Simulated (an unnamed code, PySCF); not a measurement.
What LDA and CCSD(T) cost for ZnH2SeO

ZnH2SeO (SMILES [OH][Zn][SeH]) has 5 atoms, and is taken here as neutral and with spin multiplicity 1. A run at the CCSD(T)/def2-TZVPP level (171 basis functions) took 78 s in the unnamed code, on 2 threads of an Arm Neoverse V1.

Neighbour distances: Zn–Se 2.27 Å, Zn–O 1.78 Å, Se–H 1.47 Å, O–H 0.96 Å. Single points, run with the unnamed code. Each run used 2 threads of an Arm Neoverse V1.

Method     Basis                       Energy (hartree)  Correlation energy (hartree)  HOMO–LUMO gap (eV)  Dipole (D)  Wall time  Notes
LDA        def2-TZVPP (171 functions)  −4250.61155       –                             4.04                –           1.4 s
BLYP-D4    def2-TZVPP (171 functions)  −4257.58673       –                             3.95                –           2.4 s
B97M-V     def2-TZVPP (171 functions)  −4256.64788       –                             4.52                –           11 s
r²SCAN-D4  def2-TZVPP (171 functions)  −4257.40889       –                             4.68                1.37        6.0 s      also forces
BHLYP-D4   def2-TZVPP (171 functions)  −4257.37915       –                             7.75                –           3.9 s
HSE06-D4   def2-TZVPP (171 functions)  −4256.85571       –                             5.33                –           4.0 s
PBE0-D4    def2-TZVPP (171 functions)  −4256.85765       –                             6.09                –           3.6 s
B2PLYP     def2-TZVPP (171 functions)  −4256.76365       –                             –                   –           6.5 s      19 frozen orbitals
MP2        def2-QZVPP (306 functions)  −4255.24611       −1.38550                      –                   –           17 s       19 frozen orbitals
RPA@PBE    def2-TZVPP (171 functions)  −4255.11164       −1.41626                      –                   –           5.0 s      19 frozen orbitals
CCSD(T)    def2-TZVPP (171 functions)  −4254.78400       −1.01776                      –                   –           78 s       19 frozen orbitals

At the same numerical settings on the same kind of machine, B2PLYP/def2-TZVPP took about 4.7 times as long as LDA/def2-TZVPP, RPA@PBE/def2-TZVPP about 3.6 times and CCSD(T)/def2-TZVPP about 56 times. No ratio to LDA/def2-TZVPP is drawn for r²SCAN-D4/def2-TZVPP or MP2/def2-QZVPP, since the runs differ in settings.

Another geometry was used too. Neighbour distances: Zn–Se 2.28 Å, Zn–O 1.71 Å, Se–H 1.44 Å, O–H 0.95 Å. Single points with forces, computed with PySCF 2.14.0. Each run used 1 thread of an Arm Neoverse V2.

Method  Basis                      Energy (hartree)  Correlation energy (hartree)  HOMO–LUMO gap (eV)  Dipole (D)  Notes
BP86    cc-pVDZ (94 functions)     −4257.96619       –                             3.00                2.89
TPSS    def2-TZVP (139 functions)  −4257.40083       –                             3.31                2.98
HF      def2-SVP (87 functions)    −4253.10680       –                             10.24               4.59
PBE0    def2-SVP (87 functions)    −4256.18530       –                             5.09                3.69
MP2     def2-SVP (87 functions)    −4253.90156       −0.79476                      –                   –           15 frozen orbitals

The CCSD(T)/def2-TZVPP run was launched with:
    dft run in.yaml --threads 2 --pin off --events-out ev --progress --plain --max-ram 4352MiB

Times are wall-clock times, each measured once on a host shared with other jobs, which makes it rough. The times of the unnamed code are those of a development build of December 2026. Unless noted, its times include a search for a lower state from other starts. Results belong to these settings; their convergence is not shown here.
